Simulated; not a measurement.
# How long does r²SCAN take for GaAsO4?

The system is a crystal of composition GaAsO4. A relaxation of cell and atoms at the r²SCAN+rVV10 level (6 atoms, 6×6×4 k mesh) took 76 s, on 2 threads of an Intel Xeon at 2.7 GHz. Every run below took under five minutes.

Starting cell: 6 atoms, space group P4/mmm, edges of 3.500, 3.500 and 5.984 Å, angles of 90°, 12.22 Å³ per atom. Relaxation of cell and atoms, computed with an electronic-structure code. Further output: fields on a grid. Settings: plane waves to 500 eV with PAW; a 6×6×4 k mesh; no spin polarisation. r²SCAN+rVV10 took 76 s on 2 threads of an Intel Xeon at 2.7 GHz. Result: relaxed volume 11.83 Å³/atom, no gap.

Starting cell: 6 atoms, space group P4/mmm, edges of 3.718, 3.718 and 6.395 Å, angles of 90°, 14.73 Å³ per atom. Relaxation of cell and atoms, run with an electronic-structure code. Further output: fields on a grid. Settings: plane waves to 420 eV with PAW; a 6×6×4 k mesh; no spin polarisation. PBEsol took 42 s on 2 threads of an Intel Xeon at 2.7 GHz. Result: relaxed volume 12.22 Å³/atom, no gap.

The r²SCAN+rVV10 run was launched with `dft run input.yaml --threads 2 --pin off --max-ram 2211MiB --backend cpu --events-out ev --progress --plain --runs-dir out`.

Each time is the wall time of a single run on a shared host, where other jobs can slow it. The program was a development build of December 2026, and later builds may differ in speed. The results hold for the settings shown, and need not be converged.
